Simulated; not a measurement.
How long does CCSD(T) take for C4H5BrN2?

C4H5BrN2 (SMILES Nc1cc[nH]c1Br) has 12 atoms, and is taken here as neutral and with spin multiplicity 1. A run at the CCSD(T)/def2-SVP level (141 basis functions) needed 68 s, on 2 threads of an Arm Neoverse V2.

Neighbour distances include: C–Br 1.88 Å, C–N 1.37 to 1.40 Å, C–C 1.38 to 1.43 Å, N–H 1.01 to 1.02 Å. Single points, computed with an electronic-structure code. Hardware for each run: 2 threads of an Arm Neoverse V2.

Method   Basis                       Energy (hartree)  Correlation energy (hartree)  Wall time  Notes
MP2      def2-TZVPP (304 functions)  −2837.09658       −1.32900                      17 s       15 frozen orbitals
CCSD(T)  def2-SVP (141 functions)    −2836.31807       −1.16129                      68 s       15 frozen orbitals

No cost ratio is given, since the runs differ in settings.

Another geometry was used too. Neighbour distances include: C–Br 1.88 Å, C–N 1.36 to 1.39 Å, C–C 1.37 to 1.42 Å, N–H 1.01 Å. Single point, run with an electronic-structure code. Settings: def2-SVP (141 functions); no search from other starts. r²SCAN-D4 took 3.9 s on 2 threads of an Arm Neoverse V2. Result: energy −2838.41774 hartree, HOMO–LUMO gap 4.15 eV.

The CCSD(T)/def2-SVP run was launched with:
    dft run input.yaml --threads 2 --pin off --max-ram 5220MiB --events-out events.jsonl --progress --plain --runs-dir runs

Times are wall-clock times, each measured once on a host shared with other jobs, which makes it rough. The times of the program are those of a development build of December 2026. Unless noted, its times include a search for a lower state from other starts. Results belong to these settings; their convergence is not shown here.
